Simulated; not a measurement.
# The cost of calculations on C4H8AlN

C4H8AlN (SMILES C#[C][Al]([CH3])[CH2]N) has 14 atoms, and is taken here as neutral and with spin multiplicity 1. A run at the CCSD(T)/def2-SVP level (128 basis functions) needed 8.7 s, on 2 threads of an Intel Xeon 6975P-C (Granite Rapids). Every run below took under ten seconds.

Neighbour distances include: Al–C 1.92 to 1.98 Å, C–N 1.48 Å, C–C 1.23 Å, N–H 1.02 Å. Single points, run with an electronic-structure code. Each one ran with 2 threads of an Intel Xeon 6975P-C (Granite Rapids).
- MP2 (def2-TZVPP, 309 functions; 10 frozen orbitals): 6.9 s; energy −453.47235 hartree, correlation energy −0.94362 hartree
- CCSD(T) (def2-SVP, 128 functions; 10 frozen orbitals): 8.7 s; energy −453.05785 hartree, correlation energy −0.85438 hartree

No ratio is drawn from the two times, since the runs differ in settings.

Another geometry was used too. Neighbour distances include: Al–C 1.95 to 2.03 Å, C–N 1.48 Å, C–C 1.21 Å, N–H 1.02 Å. Single point, run with an electronic-structure code. Settings: def2-SVP (128 functions); no search from other starts. r²SCAN-D4 took 1.8 s on 2 threads of an Intel Xeon 6975P-C (Granite Rapids). Result: energy −453.96008 hartree, HOMO–LUMO gap 2.83 eV.

The CCSD(T)/def2-SVP run was launched with `dft run input.yaml --threads 2 --pin off --max-ram 5220MiB --events-out events.jsonl --progress --plain --runs-dir runs`.

Times are wall-clock times, each measured once on a shared host, where other jobs can slow it. The times of the program are those of a development build of December 2026. Unless noted, its times include a search for a lower state from other starts. Results belong to these settings; their convergence is not shown here.
